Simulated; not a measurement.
# What PBE and CCSD(T) cost for Si4H12OClF

Si4H12OClF has 19 atoms, and is taken here as neutral and with spin multiplicity 1. A run at the CCSD(T)/def2-TZVPP level (440 basis functions) finished in 29 s, on one NVIDIA H100 GPU and 5 threads of an AMD EPYC 7R13 (Zen 3). Every run below took under a minute.

Neighbour distances include: Si–Cl 2.08 Å, Si–Si 2.34 to 2.58 Å, Si–F 2.09 Å, Si–H 1.47 to 1.76 Å. No bond of normal length joins Si4H10ClF and H2O, which come within 1.94 Å. The geometry comes from a search for a transition state. Single points, computed with an electronic-structure code.

| Method | Basis | Energy (hartree) | Correlation energy (hartree) | HOMO–LUMO gap (eV) | Wall time | Hardware | Notes |
| --- | --- | --- | --- | --- | --- | --- | --- |
| BLYP-D4 | def2-TZVPP (440 functions) | −1800.56323 | – | – | 20 s | 1 × NVIDIA H100 + 5 threads, AMD EPYC 7R13 (Zen 3) |  |
| PBE-D4 | def2-TZVPP (440 functions) | −1799.62821 | – | – | 14 s | 1 × NVIDIA H100 + 5 threads, AMD EPYC 7R13 (Zen 3) |  |
| B97M-V | def2-TZVPP (440 functions) | −1800.11063 | – | – | 26 s | 1 × NVIDIA H100 + 5 threads, AMD EPYC 7R13 (Zen 3) |  |
| r²SCAN-D4 | def2-TZVPP (440 functions) | −1800.37490 | – | – | 25 s | 1 × NVIDIA H100 + 5 threads, AMD EPYC 7R13 (Zen 3) |  |
| HF | STO-3G (67 functions) | −1775.69407 | – | – | 0.55 s | 5 threads, AMD EPYC 7R13 (Zen 3) |  |
| B3LYP-D4 | def2-TZVPP (440 functions) | −1800.72361 | – | – | 25 s | 1 × NVIDIA H100 + 5 threads, AMD EPYC 7R13 (Zen 3) |  |
| PBE0-D4 | def2-TZVPP (440 functions) | −1799.77805 | – | 6.43 | 19 s | 1 × NVIDIA H100 + 5 threads, AMD EPYC 7R13 (Zen 3) |  |
| ωB97M-V | def2-TZVPP (440 functions) | −1800.39096 | – | – | 17 s | 1 × NVIDIA H100 + 5 threads, AMD EPYC 7R13 (Zen 3) |  |
| B2PLYP | def2-TZVPP (440 functions) | −1799.84791 | – | – | 17 s | 1 × NVIDIA H100 + 5 threads, AMD EPYC 7R13 (Zen 3) | 27 frozen orbitals |
| MP2 | def2-QZVPP (824 functions) | −1798.03812 | −1.37363 | – | 20 s | 1 × NVIDIA H100 + 5 threads, AMD EPYC 7R13 (Zen 3) | 27 frozen orbitals |
| RPA@PBE | def2-TZVPP (440 functions) | −1798.67970 | −2.19079 | – | 18 s | 1 × NVIDIA H100 + 5 threads, AMD EPYC 7R13 (Zen 3) | 27 frozen orbitals |
| CCSD(T) | def2-TZVPP (440 functions) | −1798.02034 | −1.41220 | – | 29 s | 1 × NVIDIA H100 + 5 threads, AMD EPYC 7R13 (Zen 3) | 27 frozen orbitals |

No ratio to PBE-D4/def2-TZVPP is drawn for the higher levels, because of different settings or a GPU on a shared host.

The CCSD(T)/def2-TZVPP run was launched with `dft run in.yaml --threads 5 --pin off --events-out ev --progress --plain --max-ram 66560MiB --backend cuda --devices 0, --max-vram 37GiB`.

Times are wall-clock times, each measured once on a host shared with other jobs, which makes it rough. Other jobs may have used the GPU too. The times of the program are those of a development build of December 2026. Unless noted, its times include a search for a lower state from other starts. Results belong to these settings; their convergence is not shown here.
